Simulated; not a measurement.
# How long does HSE06 take for IrCo?

The system is a crystal of composition IrCo. A relaxation of cell and atoms at the HSE06 level (2 atoms, 6×6×6 k mesh) finished in 8.5 min, on 2 threads of an Arm Neoverse N1.

Starting cell: 2 atoms, space group R-3m, edges of 4.437 Å, angles of 34.7°, 12.65 Å³ per atom. Relaxations of cell and atoms, run with an electronic-structure code. Settings: spin-polarised.

| Method | Basis | k mesh | Relaxed volume (Å³/atom) | Gap (eV) | Net moment (μB) | Wall time | Hardware | Notes |
| --- | --- | --- | --- | --- | --- | --- | --- | --- |
| PBE | PAW, 420 eV | 18×18×18 | 12.93 | none | 1.69 | 5.0 min | 1 thread, Arm Neoverse V1 | also fields on a grid |
| r²SCAN | PAW, 500 eV | 18×18×18 | 12.94 | none | 2.63 | 13 min | 1 thread, Arm Neoverse V1 | also populations and fields on a grid |
| HSE06 | PAW, 420 eV | 6×6×6 | 13.39 | none | 1.98 | 8.5 min | 2 threads, Arm Neoverse N1 |  |
| PBEsol0 | PAW, 420 eV | 6×6×6 | 12.85 | none | 2.35 | 4.2 min | 1 × NVIDIA H100 + 2 threads, AMD EPYC 7R13 (Zen 3) |  |

No ratio to PBE is drawn for r²SCAN, HSE06 or PBEsol0, since the runs differ in hardware or settings.

The HSE06 run was launched with `dft run input.yaml --threads 2 --pin off --max-ram 5632MiB --backend cpu --events-out ev --progress --plain --runs-dir out`.

Times are wall-clock times, each measured once on a shared host, where other jobs can slow it. Other jobs may have used the GPU too. The program was a development build of December 2026, and later builds may differ in speed. With spin, its times can include a search for a lower state. The 6×6×6 mesh is coarse, and a denser one would cost more. Some runs may not have reached the lowest state. The results hold for the settings shown, and need not be converged.
